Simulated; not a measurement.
The cost of calculations on C6H3FO

C6H3FO (SMILES C#Cc1ccoc1F) has 11 atoms, and is taken here as neutral and with spin multiplicity 1. A run at the CCSD(T)/def2-SVP level (127 basis functions) took 38 s, on 2 threads of an Intel Xeon at 2.7 GHz. Every run below took under a minute.

Neighbour distances: C–F 1.30 Å, C–O 1.32 to 1.37 Å, C–C 1.21 to 1.45 Å, C–H 1.07 to 1.09 Å. Single points, run with an electronic-structure code. Each run used 2 threads of an Intel Xeon at 2.7 GHz.

Method   Basis                       Energy (hartree)  Correlation energy (hartree)  Wall time  Notes
MP2      def2-TZVPP (290 functions)  −404.69852        −1.39078                      15 s       8 frozen orbitals
CCSD(T)  def2-SVP (127 functions)    −404.03227        −1.19459                      38 s       8 frozen orbitals

No cost ratio is given, since the runs differ in settings.

Another geometry was used too. Neighbour distances: C–F 1.33 Å, C–O 1.34 to 1.35 Å, C–C 1.20 to 1.43 Å, C–H 1.05 to 1.07 Å. Single point, run with an electronic-structure code. Settings: def2-SVP (127 functions); no search from other starts. r²SCAN-D4 took 2.0 s on 2 threads of an Intel Xeon at 2.7 GHz. Result: energy −404.88693 hartree.

The CCSD(T)/def2-SVP run was launched with:
    dft run input.yaml --threads 2 --pin off --max-ram 4350MiB --events-out events.jsonl --progress --plain --runs-dir runs

Each time is the wall time of a single run on a shared host, where other jobs can slow it. The program was a development build of December 2026, and later builds may differ in speed. Unless noted, its times include a search for a lower state from other starts. Results belong to these settings; their convergence is not shown here.
